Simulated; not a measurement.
# Timings for C5H5FOSi: HF and r²SCAN

C5H5FOSi (SMILES O=CC1=C(F)[SiH2]C=C1) has 13 atoms, and is taken here as neutral and with spin multiplicity 1. A run at the r²SCAN-D4/def2-SVP level (141 basis functions) took 3.6 s, on 2 threads of an Intel Xeon Platinum 8259CL (Cascade Lake).

Neighbour distances include: Si–C 1.88 to 1.91 Å, C–F 1.34 Å, C–O 1.21 Å, C–C 1.34 to 1.46 Å. Single points, computed with an electronic-structure code. Hardware for each run: 2 threads of an Intel Xeon Platinum 8259CL (Cascade Lake).

| Method | Basis | Energy (hartree) | HOMO–LUMO gap (eV) | Wall time | Notes |
| --- | --- | --- | --- | --- | --- |
| r²SCAN-D4 | def2-SVP (141 functions) | −657.45535 | 2.96 | 3.6 s | no search from other starts |
| HF | STO-3G (49 functions) | −647.34826 | – | 0.58 s |  |

No ratio is drawn from the two times, since the runs differ in settings.

The r²SCAN-D4/def2-SVP run was launched with `dft run input.yaml --threads 2 --pin off --max-ram 5220MiB --events-out events.jsonl --progress --plain --runs-dir runs`.

Each time is the wall time of a single run on a shared host, where other jobs can slow it. The program was a development build of December 2026, and later builds may differ in speed. Unless noted, its times include a search for a lower state from other starts. Results belong to these settings; their convergence is not shown here.
